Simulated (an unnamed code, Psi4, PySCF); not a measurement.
# C5H6: results and run times by method

C5H6 (SMILES C#CC1CC1) has 11 atoms, and is taken here as neutral and with spin multiplicity 1. A run at the CCSD(T)/def2-SVP level (100 basis functions) took 23 s in the unnamed code, on 1 thread of an Intel Xeon Platinum 8559C (Emerald Rapids).

Neighbour distances: C–C 1.20 to 1.51 Å, C–H 1.06 to 1.08 Å. Single points, run with the unnamed code. Settings: def2-SVP (100 functions). Hardware for each run: 1 thread of an Intel Xeon Platinum 8559C (Emerald Rapids).

| Method | Energy (hartree) | Correlation energy (hartree) | HOMO–LUMO gap (eV) | Wall time | Notes |
| --- | --- | --- | --- | --- | --- |
| PBE | −193.63220 | – | 6.14 | 4.5 s |  |
| revPBE | −193.84419 | – | 6.16 | 4.5 s |  |
| r²SCAN | −193.77030 | – | 6.70 | 7.2 s |  |
| HF | −192.59269 | – | 14.51 | 2.9 s |  |
| B3LYP | −193.89837 | – | 7.84 | 5.7 s |  |
| HSE06 | −193.64831 | – | 7.57 | 5.7 s |  |
| PBE0 | −193.66006 | – | 8.35 | 5.7 s |  |
| B2PLYP | −193.67369 | – | – | 8.4 s | 5 frozen orbitals |
| MP2 | −193.25445 | −0.66176 | – | 3.3 s | 5 frozen orbitals |
| RPA@PBE0 | −193.53702 | −0.96173 | – | 9.0 s | 5 frozen orbitals |
| CCSD(T) | −193.32311 | −0.73042 | – | 23 s | 5 frozen orbitals |

With matching settings and hardware, B2PLYP took about 1.9 times as long as PBE, MP2 about 0.73 times and RPA@PBE0 about 2.0 times. A ratio under one can come from fewer iterations or a quieter host. No ratio to PBE is drawn for CCSD(T), since the runs differ in settings. MP2 gives 91 % of the correlation energy of CCSD(T).

The geometry is the same as above. Single points, run with PySCF 2.14.0. Hardware for each run: 1 thread of an Intel Xeon at 2.5 GHz (Skylake/Cascade Lake).

| Method | Basis | Energy (hartree) | Correlation energy (hartree) | HOMO–LUMO gap (eV) | Dipole (D) | Notes |
| --- | --- | --- | --- | --- | --- | --- |
| r²SCAN | def2-SVPD (148 functions) | −193.77832 | – | 6.54 | 1.02 | also forces |
| HF | def2-SVP (100 functions) | −192.59269 | – | 14.51 | 0.85 | also forces |
| PBE0 | def2-SVP (100 functions) | −193.66006 | – | 8.35 | 0.91 | also forces |
| CCSD(T) | pcseg-1 (100 functions) | −193.40887 | −0.73028 | – | – | 5 frozen orbitals |

The geometry is the same as above. Single points, computed with Psi4 1.11. Settings: def2-SVP (100 functions).

| Method | Energy (hartree) | Correlation energy (hartree) | HOMO–LUMO gap (eV) | Dipole (D) | Hardware | Notes |
| --- | --- | --- | --- | --- | --- | --- |
| r²SCAN | −193.77030 | – | 6.70 | 0.97 | 1 thread, Intel Xeon Platinum 8259CL (Cascade Lake) | also forces |
| HF | −192.59269 | – | 14.51 | 0.85 | 1 thread, Intel Xeon Platinum 8488C (Sapphire Rapids) |  |
| PBE0 | −193.66006 | – | 8.35 | 0.91 | 1 thread, Intel Xeon Platinum 8259CL (Cascade Lake) | also forces |
| MP2 | −193.25445 | −0.66176 | – | – | 1 thread, Intel Xeon Platinum 8488C (Sapphire Rapids) | 5 frozen orbitals |

No ratio to r²SCAN is drawn for PBE0 or MP2, since the runs differ in hardware or settings.

The CCSD(T)/def2-SVP run was launched with `dft run job.yaml --threads 1 --pin off --max-ram 3480MiB --events-out events.jsonl --progress --plain --runs-dir runs`.

Times are wall-clock times, each measured once on a host shared with other jobs, which makes it rough. The times of the unnamed code are those of a development build of December 2026. Unless noted, its times include a search for a lower state from other starts. The results hold for the settings shown, and need not be converged.
